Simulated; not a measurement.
How long does HSE06 take for Hf3TiO8?

The system is a crystal of composition Hf3TiO8. A run at the HSE06 level (12 atoms, 4×2×4 k mesh) needed 81 s, on one NVIDIA H100 GPU and 2 threads of an AMD EPYC 7R13 (Zen 3).

Cell: 12 atoms, space group Pmm2, edges of 3.522, 7.078 and 5.219 Å, angles of 90°, 10.84 Å³ per atom. Single points with forces, stress and bands on a path, run with an electronic-structure code. Settings: no spin polarisation. Each one ran with one NVIDIA H100 GPU and 2 threads of an AMD EPYC 7R13 (Zen 3).

Method  Basis        k mesh  Gap (eV)  Pressure (GPa)  Largest force (eV/Å)  Wall time
PBE     PAW, 420 eV  8×4×6   2.72      5.8             0.139                 17 s
r²SCAN  PAW, 500 eV  8×4×6   3.06      0.0             0.001                 9.9 s
HSE06   PAW, 420 eV  4×2×4   4.28      −0.7            0.211                 81 s
PBE0    PAW, 420 eV  4×2×4   5.05      −0.7            0.224                 74 s

No ratio to PBE is drawn for r²SCAN, HSE06 or PBE0, since the runs differ in settings.

Starting cell: 12 atoms, space group Pmm2, edges of 3.541, 7.152 and 5.295 Å, angles of 90°, 11.17 Å³ per atom. Relaxations of cell and atoms, computed with an electronic-structure code. Settings: a 6×4×4 k mesh; no spin polarisation. Each run used one NVIDIA H100 GPU and 2 threads of an AMD EPYC 7R13 (Zen 3).

Method  Basis        Relaxed volume (Å³/atom)  Gap (eV)  Wall time  Notes
PBEsol  PAW, 420 eV  10.69                     2.74      46 s       also fields on a grid
r²SCAN  PAW, 500 eV  10.84                     3.07      35 s

No ratio is drawn from the two times, since the runs differ in settings.

Each time is the wall time of a single run on a shared host, where other jobs can slow it. Other jobs may have used the GPU too. The program was a development build of December 2026, and later builds may differ in speed. Gaps are read on the k mesh, which can miss the band edges. Results belong to these settings; their convergence is not shown here.
